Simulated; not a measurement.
# How long does HSE06 take for B63BiN64?

The system is a supercell of composition B63BiN64 with a charge of +1 per cell. A run at the HSE06 level (128 atoms, 1×1×1 shifted k mesh) took 33 s, on one NVIDIA GB200 GPU and 8 threads of an Arm Neoverse V2. Every run below took under a minute.

Cell: 128 atoms, edges of 10.199 Å, angles of 60°, 5.86 Å³ per atom. Single point with forces, populations and analysis of states, computed with an electronic-structure code. Settings: plane waves to 420 eV with PAW; a 1×1×1 shifted k mesh; spin-polarised; symmetry off. HSE06 took 33 s on one NVIDIA GB200 GPU and 8 threads of an Arm Neoverse V2. Result: gap 1.75 eV, largest force 0.451 eV/Å, net moment 1.00 μB.

Starting cell: 128 atoms, edges of 10.199 Å, angles of 60°, 5.86 Å³ per atom. Its atoms' positions may differ from those above. Relaxation of the atoms, run with an electronic-structure code. Further output: populations. Settings: plane waves to 420 eV with PAW; a 1×1×1 shifted k mesh; spin-polarised; symmetry off. PBEsol took 8.2 s on one NVIDIA GB200 GPU and 8 threads of an Arm Neoverse V2. Result: gap 0.52 eV, net moment 1.00 μB.

The HSE06 run was launched with `dft run in.yaml --threads 8 --pin off --max-ram 118750MiB --runs-dir r --events-out ev --progress --plain --backend cuda --devices 0, --max-vram 170GiB`.

Times are wall-clock times, each measured once on a host shared with other jobs, which makes it rough. Other jobs may have used the GPU too. The times of the program are those of a development build of December 2026. With spin, its times can include a search for a lower state. Gaps lie between the cell's highest filled and lowest empty level on the k mesh. The 1×1×1 mesh is coarse, and a denser one would cost more. The results hold for the settings shown, and need not be converged.
